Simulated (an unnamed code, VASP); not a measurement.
# In3SbAs4: PBEsol and r²SCAN

The system is a crystal of composition In3SbAs4. A relaxation of cell and atoms at the r²SCAN+rVV10 level (8 atoms, 6×6×6 k mesh) took 2.5 min in the unnamed code, on 4 threads of an Intel Xeon at 2.5 GHz (Skylake/Cascade Lake).

Starting cell: 8 atoms, space group I4/mmm, edges of 6.946 Å, angles of 131.8°, 131.8° and 70.6°, 22.82 Å³ per atom. Relaxation of cell and atoms, computed with the unnamed code. Settings: plane waves to 500 eV with PAW; a 6×6×6 k mesh; no spin polarisation. r²SCAN+rVV10 took 2.5 min on 4 threads of an Intel Xeon at 2.5 GHz (Skylake/Cascade Lake). Result: relaxed volume 22.94 Å³/atom, no gap.

The cell is the same as at the start above. Single point with forces and stress, run with VASP 6.6.1. Settings: plane waves to 500 eV with PAW (As, In_d, Sb); a 6×6×6 k mesh; no spin polarisation; PBEsol. Result: no gap, pressure 0.1 GPa.

The r²SCAN+rVV10 run was launched with `dft run input.yaml --threads 4 --pin off --max-ram 4608MiB --backend cpu --events-out ev --progress --plain --runs-dir out`.

Times are wall-clock times, each measured once on a host shared with other jobs, which makes it rough. The unnamed code was a development build of December 2026, and later builds may differ in speed. Results belong to these settings; their convergence is not shown here.
